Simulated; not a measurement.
Timings for GeSF3: HF and r²SCAN

GeSF3 (SMILES F[S](F)(F)#[Ge-]) has 5 atoms, and is taken here with a charge of −1 and with spin multiplicity 1. A run at the r²SCAN-D4/def2-SVPD level (134 basis functions) needed 2.2 s, on 2 threads of an Intel Xeon Platinum 8259CL (Cascade Lake). Every run below took under ten seconds.

Neighbour distances: Ge–S 2.00 Å, S–F 1.76 to 1.94 Å. Single points, computed with an electronic-structure code. Each one ran with 2 threads of an Intel Xeon Platinum 8259CL (Cascade Lake).

Method     Basis                      Energy (hartree)  HOMO–LUMO gap (eV)  Wall time  Notes
r²SCAN-D4  def2-SVPD (134 functions)  −2773.94008       1.76                2.2 s      no search from other starts
HF         STO-3G (42 functions)      −2738.46087       –                   0.52 s

No cost ratio is given, since the runs differ in settings.

The r²SCAN-D4/def2-SVPD run was launched with:
    dft run input.yaml --threads 2 --pin off --max-ram 4350MiB --events-out events.jsonl --progress --plain --runs-dir runs

Times are wall-clock times, each measured once on a host shared with other jobs, which makes it rough. The program was a development build of December 2026, and later builds may differ in speed. Unless noted, its times include a search for a lower state from other starts. Results belong to these settings; their convergence is not shown here.
